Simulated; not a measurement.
# How long does CCSD(T) take for C5H10?

C5H10 (SMILES C=C(C)CC) has 15 atoms, and is taken here as neutral and with spin multiplicity 3, which need not be its ground state. A run at the CCSD(T)/cc-pVDZ level (120 basis functions) took 5.5 min, on 1 thread of an Arm Neoverse V2. Every run below took under ten minutes.

Neighbour distances: C–C 1.33 to 1.53 Å, C–H 1.08 to 1.10 Å. Single points, computed with an electronic-structure code. Settings: unrestricted. Each one ran with 1 thread of an Arm Neoverse V2.

| Method | Basis | Energy (hartree) | Correlation energy (hartree) | Wall time | Notes |
| --- | --- | --- | --- | --- | --- |
| PBE | cc-pVDZ (120 functions) | −196.08710 | – | 15 s |  |
| SVWN5 | cc-pVDZ (120 functions) | −194.47843 | – | 9.3 s |  |
| r²SCAN | cc-pVDZ (120 functions) | −196.25893 | – | 30 s |  |
| HF | cc-pVDZ (120 functions) | −195.02845 | – | 8.1 s |  |
| B3LYP | 6-31G* (95 functions) | −196.37411 | – | 16 s |  |
| MP2 | cc-pVDZ (120 functions) | −195.68955 | −0.66110 | 9.0 s | 5 frozen orbitals |
| CCSD(T) | cc-pVDZ (120 functions) | −195.78549 | −0.75704 | 5.5 min | 5 frozen orbitals |

No ratio to PBE/cc-pVDZ is drawn for the higher levels, because of different settings or searches for a lower state. MP2/cc-pVDZ gives 87 % of the correlation energy of CCSD(T)/cc-pVDZ.

The CCSD(T)/cc-pVDZ run was launched with `dft run molecule.yaml --threads 1 --pin off --max-ram 3480MiB --events-out events.jsonl --progress --plain --runs-dir runs`.

Each time is the wall time of a single run on a shared host, where other jobs can slow it. The program was a development build of December 2026, and later builds may differ in speed. Unless noted, its times include a search for a lower state from other starts. The results hold for the settings shown, and need not be converged.
